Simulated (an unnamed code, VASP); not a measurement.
# CaPt3 at 3 levels of theory: results, times and hardware

The system is a crystal of composition CaPt3. A run at the HSE06 level (4 atoms, 3×3×3 k mesh) took 11 min in VASP, with 1 MPI rank on an Intel Xeon Platinum 8375C (Ice Lake).

Cell: 4 atoms, space group Pm-3m, edges of 4.172 Å, angles of 90°, 18.15 Å³ per atom. Single points, computed with VASP 6.6.1. Settings: plane waves to 520 eV with PAW (Ca_sv, Pt); no spin polarisation.
- PBE (4×4×4 mesh): 9.2 s with 1 MPI rank on an Intel Xeon 6975P-C (Granite Rapids); no gap, pressure −6.4 GPa
- HSE06 (3×3×3 mesh): 11 min with 1 MPI rank on an Intel Xeon Platinum 8375C (Ice Lake); no gap, pressure −10.5 GPa

No ratio is drawn from the two times, since the runs differ in hardware and settings. The time of HSE06 includes a first step with PBE, which took 11 s.

Starting cell: 4 atoms, space group Pm-3m, edges of 4.160 Å, angles of 90°, 18.00 Å³ per atom. Relaxation of cell and atoms, computed with the unnamed code. Settings: plane waves to 500 eV with PAW; a 6×6×6 k mesh; no spin polarisation. r²SCAN result: relaxed volume 16.81 Å³/atom, no gap.

Each step of the HSE06 run was launched with `mpirun -np 1 vasp_std > vasp.out`.

Each time is the wall time of a single run on a shared host, where other jobs can slow it. The unnamed code was a development build of December 2026. The 3×3×3 mesh is coarse, and a denser one would cost more. Results belong to these settings; their convergence is not shown here.
